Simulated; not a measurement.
# Li5F5 at 9 levels of theory: results, times and hardware

Li5F5 has 10 atoms, and is taken here with a charge of +1 and with spin multiplicity 2. A run at the CCSD(T)/def2-SVP level (115 basis functions) took 2.3 min, on 4 threads of an Arm Neoverse V2, building on an earlier run. Every run below took under five minutes.

Neighbour distances: Li–F 1.75 to 2.04 Å, Li–Li 2.56 to 2.77 Å. Single points, computed with an electronic-structure code. Settings: unrestricted; no search from other starts. Each one ran with 4 threads of an Arm Neoverse V2.

| Method | Basis | Energy (hartree) | Correlation energy (hartree) | Wall time | Notes |
| --- | --- | --- | --- | --- | --- |
| PBE-D4 | def2-TZVP (225 functions) | −536.72963 | – | 4.1 s | started from an earlier run; also forces |
| B97M-V | def2-TZVP (225 functions) | −537.24352 | – | 13 s | started from an earlier run |
| r²SCAN-D4 | def2-TZVP (225 functions) | −537.08384 | – | 9.0 s | started from an earlier run |
| HF | STO-3G (50 functions) | −527.34558 | – | 0.55 s |  |
| PBE0-D4 | def2-TZVP (225 functions) | −536.70797 | – | 7.5 s | started from an earlier run |
| ωB97X-V | def2-TZVP (225 functions) | −537.05562 | – | 41 s | started from an earlier run |
| B2PLYP | def2-TZVP (225 functions) | −536.99292 | – | 10 s | 5 frozen orbitals; started from an earlier run |
| MP2 | def2-TZVP (225 functions) | −536.33662 | −1.44825 | 6.5 s | 5 frozen orbitals; started from an earlier run |
| CCSD(T) | def2-SVP (115 functions) | −535.27201 | −1.00720 | 2.3 min | 5 frozen orbitals; started from an earlier run |

No ratio to PBE-D4/def2-TZVP is drawn for the higher levels, since the runs differ in settings.

The CCSD(T)/def2-SVP run was launched with `dft run in.yaml --threads 4 --pin off --events-out ev --progress --plain --max-ram 4787MiB`.

Times are wall-clock times, each measured once on a host shared with other jobs, which makes it rough. The program was a development build of December 2026, and later builds may differ in speed. Results belong to these settings; their convergence is not shown here.
